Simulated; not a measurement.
# The cost of calculations on C3H4O2S

C3H4O2S (SMILES C=C(O)OC=S) has 10 atoms, and is taken here as neutral and with spin multiplicity 1. A run at the CCSD(T)/def2-TZVPP level (253 basis functions) needed 3.7 min, on 4 threads of an Arm Neoverse V1. Every run below took under five minutes.

Neighbour distances include: C–S 1.61 Å, C–O 1.34 to 1.36 Å, C–C 1.33 Å, O–H 0.96 Å. Single points, run with an electronic-structure code. Hardware for each run: 4 threads of an Arm Neoverse V1.

| Method | Basis | Energy (hartree) | Correlation energy (hartree) | HOMO–LUMO gap (eV) | Dipole (D) | Wall time | Notes |
| --- | --- | --- | --- | --- | --- | --- | --- |
| PBE-D4 | def2-TZVPP (253 functions) | −664.97763 | – | 2.76 | 4.50 | 2.8 s | also forces |
| r²SCAN-D4 | def2-TZVPP (253 functions) | −665.27541 | – | 3.11 | 4.61 | 5.5 s | also forces |
| B3LYP-D4 | def2-TZVPP (253 functions) | −665.47227 | – | 4.45 | 4.47 | 4.9 s | also forces |
| PBE0-D4 | def2-TZVPP (253 functions) | −665.00802 | – | 4.90 | – | 3.2 s |  |
| ωB97X-V | def2-TZVPP (253 functions) | −665.28906 | – | 9.47 | – | 8.0 s |  |
| B2PLYP | def2-TZVPP (253 functions) | −665.11459 | – | – | – | 7.0 s | 10 frozen orbitals |
| MP2 | def2-QZVPP (475 functions) | −664.47708 | −1.19640 | – | – | 28 s | 10 frozen orbitals |
| CCSD(T) | def2-TZVPP (253 functions) | −664.45333 | −1.19575 | – | – | 3.7 min | 10 frozen orbitals |

With matching settings and hardware, r²SCAN-D4/def2-TZVPP took about 2.0 times as long as PBE-D4/def2-TZVPP, and B3LYP-D4/def2-TZVPP about 1.7 times. No ratio to PBE-D4/def2-TZVPP is drawn for the other higher levels, since the runs differ in settings.

The CCSD(T)/def2-TZVPP run was launched with `dft run in.yaml --threads 4 --pin off --events-out ev --progress --plain --max-ram 10444MiB`.

Each time is the wall time of a single run on a host shared with other jobs, which makes it rough. The times of the program are those of a development build of December 2026. Unless noted, its times include a search for a lower state from other starts. The results hold for the settings shown, and need not be converged.
